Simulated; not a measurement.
BH3SeOF: results and run times by method

BH3SeOF (SMILES [OH2+][Se]BF) has 7 atoms, and is taken here with a charge of +1 and with spin multiplicity 1. A geometry optimisation at the r²SCAN-D4/def2-SVP level (89 basis functions) finished in 35 s, on 2 threads of an Arm Neoverse V2. Every run below took under a minute.

Neighbour distances at the start include: Se–O 2.12 Å, B–Se 1.92 Å, B–F 1.29 Å, O–H 0.98 Å. Geometry optimisations, run with an electronic-structure code. Settings: def2-SVP (89 functions).

Method     Energy (hartree)  Wall time  Hardware                    Notes
PBE        −2601.99024       17 s       1 thread, Arm Neoverse V2
r²SCAN-D4  −2602.45835       35 s       2 threads, Arm Neoverse V2  unrestricted

No cost ratio is given, since the runs differ in hardware and settings.

The r²SCAN-D4 run was launched with:
    dft run input.yaml --threads 2 --pin off --max-ram 3072MiB --backend cpu --events-out ev --progress --plain --runs-dir out

Each time is the wall time of a single run on a shared host, where other jobs can slow it. The times of the program are those of a development build of December 2026. Unless noted, its times include a search for a lower state from other starts. Results belong to these settings; their convergence is not shown here.
